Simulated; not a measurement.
# What r²SCAN and CCSD(T) cost for CHFOSi

CHFOSi (SMILES [CH]=[Si]([O-])F) has 5 atoms, and is taken here with a charge of −1 and with spin multiplicity 2. A run at the CCSD(T)/def2-SVPD level (98 basis functions) took 24 s, on 2 threads of an Arm Neoverse V1. Every run below took under a minute.

Neighbour distances: Si–F 1.68 Å, Si–O 1.57 Å, Si–C 1.76 Å, C–H 1.10 Å. Single points, computed with an electronic-structure code. Settings: unrestricted. Each run used 2 threads of an Arm Neoverse V1.

| Method | Basis | Energy (hartree) | Correlation energy (hartree) | Wall time | Notes |
| --- | --- | --- | --- | --- | --- |
| PBE0 | def2-TZVPD (169 functions) | −503.05988 | – | 6.9 s | also forces |
| MP2 | def2-TZVPPD (182 functions) | −502.56178 | −0.75347 | 9.0 s | 8 frozen orbitals |
| CCSD(T) | def2-SVPD (98 functions) | −502.09677 | −0.65266 | 24 s | 8 frozen orbitals |

No ratio to PBE0/def2-TZVPD is drawn for MP2/def2-TZVPPD or CCSD(T)/def2-SVPD, since the runs differ in settings.

Another geometry was used too. Neighbour distances: Si–F 1.72 Å, Si–O 1.53 Å, Si–C 1.79 Å, C–H 1.12 Å. Single point, run with an electronic-structure code. Settings: def2-SVPD (98 functions); unrestricted; no search from other starts. r²SCAN-D4 took 2.9 s on 2 threads of an Arm Neoverse V1. Result: energy −502.91841 hartree.

The CCSD(T)/def2-SVPD run was launched with `dft run input.yaml --threads 2 --pin off --max-ram 4350MiB --events-out events.jsonl --progress --plain --runs-dir runs`.

Times are wall-clock times, each measured once on a host shared with other jobs, which makes it rough. The times of the program are those of a development build of December 2026. Unless noted, its times include a search for a lower state from other starts. Results belong to these settings; their convergence is not shown here.
